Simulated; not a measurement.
What HF and r²SCAN cost for CH7KN2Si

CH7KN2Si has 12 atoms, and is taken here as neutral and with spin multiplicity 1. A run at the r²SCAN-D4/def2-SVP level (119 basis functions) needed 3.0 s, on 2 threads of an Intel Xeon at 2.7 GHz.

Neighbour distances include: K–Si 3.21 Å, K–N 2.37 Å, Si–N 1.67 to 1.74 Å, C–N 1.43 Å. Single points, run with an electronic-structure code. Each one ran with 2 threads of an Intel Xeon at 2.7 GHz.

Method     Basis                     Energy (hartree)  Wall time  Notes
r²SCAN-D4  def2-SVP (119 functions)  −1040.84515       3.0 s      no search from other starts
HF         STO-3G (44 functions)     −1027.61918       0.49 s

No cost ratio is given, since the runs differ in settings.

The r²SCAN-D4/def2-SVP run was launched with:
    dft run input.yaml --threads 2 --pin off --max-ram 4350MiB --events-out events.jsonl --progress --plain --runs-dir runs

Each time is the wall time of a single run on a host shared with other jobs, which makes it rough. The program was a development build of December 2026, and later builds may differ in speed. Unless noted, its times include a search for a lower state from other starts. The results hold for the settings shown, and need not be converged.
